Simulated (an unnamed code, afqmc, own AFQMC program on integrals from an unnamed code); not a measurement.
Ga3H: results and run times by method

Ga3H has 4 atoms, and is taken here as neutral and with spin multiplicity 1. A run at the CCSDT(Q)/cc-pVTZ level (143 basis functions) finished in 10 s in the unnamed code, on one NVIDIA H100 GPU and 2 threads of an AMD EPYC 7R13 (Zen 3). Every run below took under five minutes.

Neighbour distances: Ga–Ga 2.48 to 2.82 Å, Ga–H 1.60 Å. Single points, run with the unnamed code. Settings: cc-pVTZ (143 functions).

Method    Energy (hartree)  Correlation energy (hartree)  Dipole (D)  Wall time  Hardware                                            Notes
PBE       −5774.36413       –                             –           78 s       1 thread, AMD EPYC 7R13 (Zen 3)                     unrestricted
r²SCAN    −5775.19619       –                             0.93        3.8 min    1 thread, AMD EPYC 7R13 (Zen 3)                     unrestricted; also forces
HF        −5770.40627       –                             –           2.0 min    1 thread, AMD EPYC 7R13 (Zen 3)                     unrestricted
B3LYP     −5775.39082       –                             –           1.8 min    1 thread, AMD EPYC 7R13 (Zen 3)                     unrestricted
PBE0      −5774.47369       –                             0.93        1.9 min    1 thread, AMD EPYC 7R13 (Zen 3)                     unrestricted; also forces
r²SCAN0   −5775.11704       –                             –           3.7 min    1 thread, AMD EPYC 7R13 (Zen 3)                     unrestricted
B2PLYP    −5773.98855       –                             –           2.8 min    1 thread, AMD EPYC 7R13 (Zen 3)                     42 frozen orbitals; unrestricted
RPA@PBE   −5770.70962       −0.36992                      –           1.8 min    1 thread, AMD EPYC 7R13 (Zen 3)                     42 frozen orbitals; unrestricted
CCSD(T)   −5770.61362       −0.22665                      –           61 s       1 thread, AMD EPYC 7R13 (Zen 3)                     42 frozen orbitals; also forces
CCSDT(Q)  −5770.61697       −0.23000                      –           10 s       1 × NVIDIA H100 + 2 threads, AMD EPYC 7R13 (Zen 3)  42 frozen orbitals

No ratio to PBE is drawn for the higher levels, because of different hardware or settings or searches for a lower state. ⟨S²⟩ of the unrestricted determinant reaches 1.06, against 0.00 for a pure spin state. CCSDT(Q) lies 3.35 millihartree below CCSD(T).

The geometry is the same as above. Single point, computed with afqmc (an in-house AFQMC program). Settings: cc-pVDZ (86 functions); 10 correlated electrons; integrals made beforehand. AFQMC/HF (phaseless, with the HF trial state; statistical error 2.08 millihartree) result: energy −5770.37710 hartree.

The CCSDT(Q)/cc-pVTZ run was launched with:
    dft run in.yaml --threads 2 --pin off --events-out ev --progress --plain --max-ram 16896MiB --backend cuda --devices 0, --max-vram 18GiB

Each time is the wall time of a single run on a shared host, where other jobs can slow it. Other jobs may have used the GPU too. The unnamed code was a development build of December 2026, and later builds may differ in speed. Unless noted, its times include a search for a lower state from other starts. Results belong to these settings; their convergence is not shown here.
